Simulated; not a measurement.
# ZnSe7: results and run times by method

The system is a crystal of composition ZnSe7. A run at the r²SCAN level (8 atoms, 12×12×2 k mesh) needed 81 s, on 1 thread of an Intel Xeon Platinum 8375C (Ice Lake).

Cell: 8 atoms, space group P3m1, edges of 3.867, 3.867 and 15.877 Å, angles of 90°, 90° and 120°, 25.70 Å³ per atom. Single points with forces and stress, run with an electronic-structure code. Settings: no spin polarisation. Each one ran with 1 thread of an Intel Xeon Platinum 8375C (Ice Lake).

| Method | Basis | k mesh | Gap (eV) | Pressure (GPa) | Largest force (eV/Å) | Wall time |
| --- | --- | --- | --- | --- | --- | --- |
| PBE | PAW, 420 eV | 6×6×2 | none | 0.1 | 0.065 | 16 s |
| r²SCAN | PAW, 500 eV | 12×12×2 | none | −1.4 | 0.224 | 81 s |

No cost ratio is given, since the runs differ in settings.

The r²SCAN run was launched with `dft run input.yaml --threads 1 --pin off --max-ram 2560MiB --backend cpu --events-out ev --progress --plain --runs-dir out`.

Each time is the wall time of a single run on a host shared with other jobs, which makes it rough. The program was a development build of December 2026, and later builds may differ in speed. The results hold for the settings shown, and need not be converged.
